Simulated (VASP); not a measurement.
# RaRh at 2 levels of theory: results, times and hardware

The system is a periodic cell of composition RaRh. A run at the r²SCAN level (2 atoms, 8×8×10 k mesh) needed 3.6 min in VASP, with 1 MPI rank on an Intel Xeon. Every run below took under five minutes.

Cell: 2 atoms, edges of 4.010, 4.010 and 3.958 Å, angles of 90°, 31.82 Å³ per atom. Single points with forces and stress, run with VASP 6.6.1. Settings: an 8×8×10 k mesh; no spin polarisation.
- PBE (plane waves to 500 eV with PAW (Ra_sv, Rh_pv); also fields on a grid): 2.3 min with 1 MPI rank on an Intel Xeon (Emerald Rapids); no gap, pressure −3.4 GPa
- r²SCAN (plane waves to 550 eV with PAW (Ra_sv, Rh_pv)): 3.6 min with 1 MPI rank on an Intel Xeon; no gap, pressure −4.0 GPa

No ratio is drawn from the two times, since the runs differ in hardware and settings. The time of r²SCAN includes a first step with PBE, which took 59 s. A busy host probably lengthened the run of PBE.

Each step of the r²SCAN run was launched with `mpirun -np 1 vasp_std > vasp.out`.

Times are wall-clock times, each measured once on a host shared with other jobs, which makes it rough. Results belong to these settings; their convergence is not shown here.
